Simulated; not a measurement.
# What PBE and HSE06 cost for Si215O

The system is a supercell of composition Si215O. A run at the HSE06 level (216 atoms, 1×1×1 shifted k mesh) finished in 5.3 min, on one NVIDIA GB300 GPU and 8 threads of an Arm Neoverse V2. Every run below took under ten minutes.

Cell: 216 atoms, edges of 16.298 Å, angles of 90°, 20.04 Å³ per atom. Single points with forces, populations and analysis of states, computed with an electronic-structure code. Settings: a 1×1×1 shifted k mesh; no spin polarisation; symmetry off.
- LDA (plane waves to 420 eV with PAW): 25 s on one NVIDIA H100 GPU and 4 threads of an AMD EPYC 7R13 (Zen 3); gap 0.68 eV, largest force 0.171 eV/Å
- PBE (plane waves to 420 eV with PAW): 27 s on one NVIDIA H100 GPU and 4 threads of an AMD EPYC 7R13 (Zen 3); gap 0.73 eV, largest force 0.151 eV/Å
- r²SCAN (plane waves to 500 eV with PAW): 41 s on one NVIDIA H100 GPU and 4 threads of an AMD EPYC 7R13 (Zen 3); gap 0.88 eV, largest force 0.194 eV/Å
- HSE06 (plane waves to 420 eV with PAW): 5.3 min on one NVIDIA GB300 GPU and 8 threads of an Arm Neoverse V2; gap 1.24 eV, largest force 0.209 eV/Å
- PBE0 (plane waves to 420 eV with PAW): 8.7 min on one NVIDIA H100 GPU and 4 threads of an AMD EPYC 7R13 (Zen 3); gap 1.87 eV, largest force 0.200 eV/Å

No ratio to PBE is drawn for r²SCAN, HSE06 or PBE0, because of different hardware or settings or a GPU on a shared host. The gap is 0.51 eV wider with HSE06 than with PBE.

The HSE06 run was launched with `dft run in.yaml --threads 8 --pin off --max-ram 118750MiB --runs-dir r --events-out ev --progress --plain --backend cuda --devices 0,`.

Times are wall-clock times, each measured once on a host shared with other jobs, which makes it rough. Other jobs may have used the GPU too. The program was a development build of December 2026, and later builds may differ in speed. Gaps lie between the cell's highest filled and lowest empty level on the k mesh. The results hold for the settings shown, and need not be converged.
